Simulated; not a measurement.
# Si3H4ClF: results and run times by method

Si3H4ClF (SMILES F[SiH2][SiH2][Si]Cl) has 9 atoms, and is taken here as neutral and with spin multiplicity 3, which need not be its ground state. A run at the PBE0/def2-TZVPD level (251 basis functions) finished in 20 s, on 1 thread of an Intel Xeon 6975P-C (Granite Rapids). Every run below took under a minute.

Neighbour distances: Si–Cl 2.12 Å, Si–Si 2.36 to 2.43 Å, Si–F 1.63 Å, Si–H 1.49 Å. Single point, computed with an electronic-structure code. Settings: def2-TZVPD (251 functions); unrestricted. PBE0 took 20 s on 1 thread of an Intel Xeon 6975P-C (Granite Rapids). Result: energy −1430.41603 hartree.

Another geometry was used too. Neighbour distances: Si–Cl 2.08 Å, Si–Si 2.31 to 2.32 Å, Si–F 1.63 Å, Si–H 1.46 to 1.48 Å. Single point, computed with an electronic-structure code. Settings: def2-SVP (106 functions); unrestricted; no search from other starts. r²SCAN-D4 took 3.6 s on 1 thread of an Intel Xeon 6975P-C (Granite Rapids). Result: energy −1430.28411 hartree.

The PBE0/def2-TZVPD run was launched with `dft run input.yaml --threads 1 --pin off --max-ram 2610MiB --events-out events.jsonl --progress --plain --runs-dir runs`.

Times are wall-clock times, each measured once on a host shared with other jobs, which makes it rough. The times of the program are those of a development build of December 2026. Unless noted, its times include a search for a lower state from other starts. The results hold for the settings shown, and need not be converged.
